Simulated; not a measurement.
# The cost of calculations on Mo4

Mo4 has 4 atoms, and is taken here as neutral and with spin multiplicity 5, which need not be its ground state. A run at the RPA@PBE/def2-TZVP level (160 basis functions) took 9.5 s, on 4 threads of an Arm Neoverse V2, building on an earlier run. Every run below took under a minute.

Neighbour distances: Mo–Mo 2.24 to 3.04 Å. Single points, run with an electronic-structure code. Settings: unrestricted; no search from other starts. Each run used 4 threads of an Arm Neoverse V2.

| Method | Basis | Energy (hartree) | Correlation energy (hartree) | Wall time | Notes |
| --- | --- | --- | --- | --- | --- |
| LDA | def2-TZVP (160 functions) | −272.28272 | – | 2.7 s | core potential; started from an earlier run |
| PBE-D4 | def2-TZVP (160 functions) | −272.85932 | – | 6.0 s | core potential; started from an earlier run |
| r²SCAN-D4 | def2-TZVP (160 functions) | −272.82270 | – | 34 s | core potential; started from an earlier run |
| HF | STO-3G (108 functions) | −15743.66951 | – | 11 s |  |
| LC-ωPBE | def2-TZVP (160 functions) | −272.52859 | – | 19 s | core potential; started from an earlier run |
| PBE0-D4 | def2-TZVP (160 functions) | −272.59586 | – | 17 s | core potential; started from an earlier run |
| r²SCANh-D4 | def2-TZVP (160 functions) | −272.70845 | – | 44 s | core potential; started from an earlier run |
| RPA@PBE | def2-TZVP (160 functions) | −272.12215 | −2.58443 | 9.5 s | no frozen orbitals; core potential; started from an earlier run |

No ratio to PBE-D4/def2-TZVP is drawn for the higher levels, because of a start from an earlier run. ⟨S²⟩ of the unrestricted determinant reaches 12.22, against 6.00 for a pure spin state.

The RPA@PBE/def2-TZVP run was launched with `dft run in.yaml --threads 4 --pin off --events-out ev --progress --plain --max-ram 3916MiB`.

Times are wall-clock times, each measured once on a host shared with other jobs, which makes it rough. The program was a development build of December 2026, and later builds may differ in speed. Results belong to these settings; their convergence is not shown here.
